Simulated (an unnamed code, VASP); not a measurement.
How long does HSE06 take for Bi?

The system is a crystal of composition Bi. A run at the HSE06 level (4 atoms, 4×4×4 k mesh) finished in 30 s in the unnamed code, on 2 threads of an Intel Xeon 6975P-C (Granite Rapids).

Cell: 4 atoms, space group I4/mcm, edges of 6.534 Å, angles of 95.6°, 95.6° and 143.7°, 39.26 Å³ per atom. Single points with forces and stress, run with VASP 6.6.1. Settings: plane waves to 520 eV with PAW (Bi_d); a 7×7×7 k mesh; no spin polarisation.

Method  Gap (eV)  Pressure (GPa)  Largest force (eV/Å)
PBE     none      1.8             0.108
r²SCAN  none      1.0             0.098

Another cell: 4 atoms, space group I4/mcm, edges of 6.148 Å, angles of 95.6°, 95.6° and 143.7°, 32.72 Å³ per atom. Single point with forces, stress and field gradients, computed with the unnamed code. Settings: plane waves to 420 eV with PAW; a 4×4×4 k mesh; no spin polarisation. HSE06 took 30 s on 2 threads of an Intel Xeon 6975P-C (Granite Rapids). Result: no gap, pressure 12.4 GPa, largest force 0.783 eV/Å.

The forces show that the atoms are well away from equilibrium.

The HSE06 run was launched with:
    dft run input.yaml --threads 2 --pin off --max-ram 5632MiB --backend cpu --events-out ev --progress --plain --runs-dir out

Times are wall-clock times, each measured once on a host shared with other jobs, which makes it rough. The times of the unnamed code are those of a development build of December 2026. The 4×4×4 mesh is coarse, and a denser one would cost more. The results hold for the settings shown, and need not be converged.
